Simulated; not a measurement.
# C6H3Ga: results and run times by method

C6H3Ga has 10 atoms, and is taken here as neutral and with spin multiplicity 1. A run at the r²SCAN-D4/def2-SVP level (131 basis functions) needed 2.4 s, on 2 threads of an Arm Neoverse V2. Every run below took under ten seconds.

Neighbour distances: Ga–C 2.12 Å, C–C 1.21 to 1.47 Å, C–H 1.05 to 1.08 Å. Single points, computed with an electronic-structure code. Hardware for each run: 2 threads of an Arm Neoverse V2.
- r²SCAN-D4 (def2-SVP, 131 functions; no search from other starts): 2.4 s; energy −2154.54006 hartree, HOMO–LUMO gap 1.94 eV
- HF (STO-3G, 51 functions): 1.6 s; energy −2126.74571 hartree

No cost ratio is given, since the runs differ in settings.

The r²SCAN-D4/def2-SVP run was launched with `dft run input.yaml --threads 2 --pin off --max-ram 6090MiB --events-out events.jsonl --progress --plain --runs-dir runs`.

Times are wall-clock times, each measured once on a host shared with other jobs, which makes it rough. The program was a development build of December 2026, and later builds may differ in speed. Unless noted, its times include a search for a lower state from other starts. The results hold for the settings shown, and need not be converged.
